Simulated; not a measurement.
# MoH2O4: results and run times by method

MoH2O4 has 7 atoms, and is taken here as neutral and with spin multiplicity 1. A run at the CCSD(T)/def2-TZVP level (176 basis functions) took 3.1 min, on 2 threads of an Arm Neoverse V1, building on an earlier run. Every run below took under five minutes.

Neighbour distances: Mo–O 1.68 to 1.94 Å, O–O 1.43 Å, Mo–H 1.69 Å, O–H 0.98 Å. Single points, computed with an electronic-structure code. Settings: def2-TZVP (176 functions); no search from other starts; core potential; started from an earlier run. Each one ran with 2 threads of an Arm Neoverse V1.

| Method | Energy (hartree) | Correlation energy (hartree) | HOMO–LUMO gap (eV) | Wall time | Notes |
| --- | --- | --- | --- | --- | --- |
| BLYP-D4 | −370.46977 | – | 2.52 | 3.4 s |  |
| PBE-D4 | −370.24027 | – | 2.53 | 3.2 s |  |
| r²SCAN-D4 | −370.38947 | – | 2.80 | 6.5 s |  |
| B3LYP-D4 | −370.50214 | – | 4.29 | 4.5 s |  |
| CAM-B3LYP-D4 | −370.32169 | – | 7.28 | 6.0 s |  |
| ωB97X-V | −370.30649 | – | 9.35 | 12 s |  |
| RPA@PBE | −370.21582 | −2.13316 | – | 7.0 s | 4 frozen orbitals |
| CCSD(T) | −369.69927 | −1.51385 | – | 3.1 min | 4 frozen orbitals |

No ratio to PBE-D4 is drawn for the higher levels, because of a start from an earlier run.

The CCSD(T) run was launched with `dft run in.yaml --threads 2 --pin off --events-out ev --progress --plain --max-ram 4352MiB`.

Times are wall-clock times, each measured once on a shared host, where other jobs can slow it. The program was a development build of December 2026, and later builds may differ in speed. The results hold for the settings shown, and need not be converged.
